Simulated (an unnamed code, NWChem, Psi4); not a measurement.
Timings for H2Te: PBE, CCSD(T) and more

H2Te (SMILES [TeH2]) has 3 atoms, and is taken here as neutral and with spin multiplicity 1. A run at the CCSD(T)/def2-TZVPPD level (93 basis functions) finished in 9.6 s in the unnamed code, on 1 thread of an Arm Neoverse V1.

Neighbour distances: Te–H 1.66 Å. Single points, run with the unnamed code.

Method               Basis                       Energy (hartree)  Correlation energy (hartree)  HOMO–LUMO gap (eV)  Wall time  Hardware                   Notes
PBE                  def2-TZVPPD (93 functions)  −269.19928        –                             3.96                4.8 s      1 thread, Arm Neoverse V1  core potential
revPBE               def2-TZVPPD (93 functions)  −269.25848        –                             3.96                4.8 s      1 thread, Arm Neoverse V1  core potential
r²SCAN               def2-TZVPPD (93 functions)  −269.31375        –                             4.45                7.5 s      1 thread, Arm Neoverse V1  core potential
HF                   def2-TZVPPD (93 functions)  −268.15377        –                             10.15               2.9 s      1 thread, Arm Neoverse V1  core potential
B3LYP                def2-TZVPPD (93 functions)  −269.30653        –                             5.35                5.4 s      1 thread, Arm Neoverse V1  core potential
HSE06                def2-TZVPPD (93 functions)  −269.21719        –                             5.06                5.7 s      1 thread, Arm Neoverse V1  core potential
ωB97M-V              def2-TZVPPD (93 functions)  −269.17303        –                             9.48                29 s       1 thread, Arm Neoverse V1  core potential
B2PLYP               def2-TZVPPD (93 functions)  −269.03215        –                             –                   7.2 s      1 thread, Arm Neoverse V1  4 frozen orbitals; core potential
MP2                  def2-TZVPPD (93 functions)  −268.63325        −0.47947                      –                   3.9 s      1 thread, Arm Neoverse V1  4 frozen orbitals; core potential
RPA@PBE              def2-TZVPPD (93 functions)  −268.78330        −0.64378                      –                   9.3 s      1 thread, Arm Neoverse V1  4 frozen orbitals; core potential
FIC-NEVPT4(SD)(2,2)  def2-mTZVP (42 functions)   −268.31993        –                             –                   1.8 s      1 thread, Arm Neoverse V1  core potential
CCSD(T)              def2-TZVPPD (93 functions)  −268.63254        −0.47877                      –                   9.6 s      1 thread, Arm Neoverse V1  4 frozen orbitals; core potential
CCSDT                STO-3G (29 functions)       −6548.30706       −0.04024                      –                   0.28 s     1 thread, Arm Neoverse V2  18 frozen orbitals
CCSDT(Q)             STO-3G (29 functions)       −6548.30706       −0.04024                      –                   0.30 s     1 thread, Arm Neoverse V2  18 frozen orbitals
CCSDTQ               STO-3G (29 functions)       −6548.30706       −0.04024                      –                   3.6 s      1 thread, Arm Neoverse V2  18 frozen orbitals
full CI              STO-3G (29 functions)       −6548.30706       –                             –                   0.40 s     1 thread, Arm Neoverse V2  18 frozen orbitals

With matching settings and hardware, B2PLYP/def2-TZVPPD took about 1.5 times as long as PBE/def2-TZVPPD, MP2/def2-TZVPPD about 0.81 times and RPA@PBE/def2-TZVPPD about 1.9 times. A ratio under one can come from fewer iterations or a quieter host. No ratio to PBE/def2-TZVPPD is drawn for some of the others, since the runs differ in hardware or settings. MP2/def2-TZVPPD gives 100 % of the correlation energy of CCSD(T)/def2-TZVPPD.

Neighbour distances at the start: Te–H 1.66 Å. Geometry optimisations, computed with the unnamed code. Settings: def2-TZVPP (78 functions); core potential.

Method     Energy (hartree)  Correlation energy (hartree)  Dipole (D)  Wall time  Hardware                                                 Notes
PBE-D4     −269.19997        –                             0.14        7.3 s      2 threads, Intel Xeon at 2.5 GHz (Skylake/Cascade Lake)
r²SCAN-D4  −269.31367        –                             0.22        8.7 s      2 threads, Intel Xeon at 2.5 GHz (Skylake/Cascade Lake)
B3LYP-D4   −269.30769        –                             0.12        7.3 s      2 threads, Intel Xeon at 2.5 GHz (Skylake/Cascade Lake)
B2PLYP     −269.03128        –                             –           25 s       2 threads, Intel Xeon at 2.5 GHz (Skylake/Cascade Lake)  4 frozen orbitals
MP2        −268.63149        −0.47797                      –           18 s       1 thread, Arm Neoverse N1                                4 frozen orbitals
CCSD(T)    −268.63039        −0.47680                      –           51 s       2 threads, Arm Neoverse V1                               4 frozen orbitals

No ratio to PBE-D4 is drawn for the higher levels, because of different hardware or settings or possibly different numbers of steps.

Neighbour distances: Te–H 1.66 Å. Single points, run with Psi4 1.11. Settings: def2-TZVPPD (93 functions); core potential.

Method     Energy (hartree)  Correlation energy (hartree)  HOMO–LUMO gap (eV)  Dipole (D)  Hardware                                        Notes
SVWN5      −268.80607        –                             3.99                0.22        1 thread, Intel Xeon 6975P-C (Granite Rapids)
r²SCAN     −269.31401        –                             4.45                0.18        1 thread, Intel Xeon 6975P-C (Granite Rapids)
HF         −268.15377        –                             10.15               0.24        1 thread, Intel Xeon Platinum 8375C (Ice Lake)  also forces
CAM-B3LYP  −269.20784        –                             8.03                0.15        1 thread, Intel Xeon 6975P-C (Granite Rapids)
B2PLYP     −269.03215        –                             –                   –           1 thread, Intel Xeon Platinum 8375C (Ice Lake)  4 frozen orbitals; density fitting for correlation
MP2        −268.63325        −0.47947                      –                   –           1 thread, Intel Xeon Platinum 8375C (Ice Lake)  4 frozen orbitals
MP3        −268.61420        −0.46044                      –                   –           1 thread, Intel Xeon 6975P-C (Granite Rapids)   4 frozen orbitals; fitted SCF
CCSD(T)    −268.63254        −0.47877                      –                   –           1 thread, Intel Xeon 6975P-C (Granite Rapids)   4 frozen orbitals

MP2 gives 100 % of the correlation energy of CCSD(T).

The geometry is the same as just above. Single points, computed with NWChem 7.3.0. Settings: def2-TZVPPD (93 functions); core potential. Hardware for each run: 1 thread of an Intel Xeon Platinum 8488C (Sapphire Rapids).

Method   Energy (hartree)  Correlation energy (hartree)  HOMO–LUMO gap (eV)  Dipole (D)  Notes
PBE      −269.19928        –                             3.96                0.12        also forces
r²SCAN   −269.31375        –                             4.45                0.18        also forces
HF       −268.15377        –                             10.15               0.24        also forces
PBE0     −269.21939        –                             5.82                0.18        also forces
B2PLYP   −269.03215        –                             –                   –           4 frozen orbitals
MP2      −268.63325        −0.47947                      –                   –           4 frozen orbitals; also forces
CCSD(T)  −268.63254        −0.47877                      –                   –           4 frozen orbitals

MP2 gives 100 % of the correlation energy of CCSD(T).

The CCSD(T)/def2-TZVPPD (unnamed code) run was launched with:
    dft run molecule.yaml --threads 1 --pin off --max-ram 3480MiB --events-out events.jsonl --progress --plain --runs-dir runs

Each time is the wall time of a single run on a host shared with other jobs, which makes it rough. The times of the unnamed code are those of a development build of December 2026. Unless noted, its times include a search for a lower state from other starts. The results hold for the settings shown, and need not be converged.
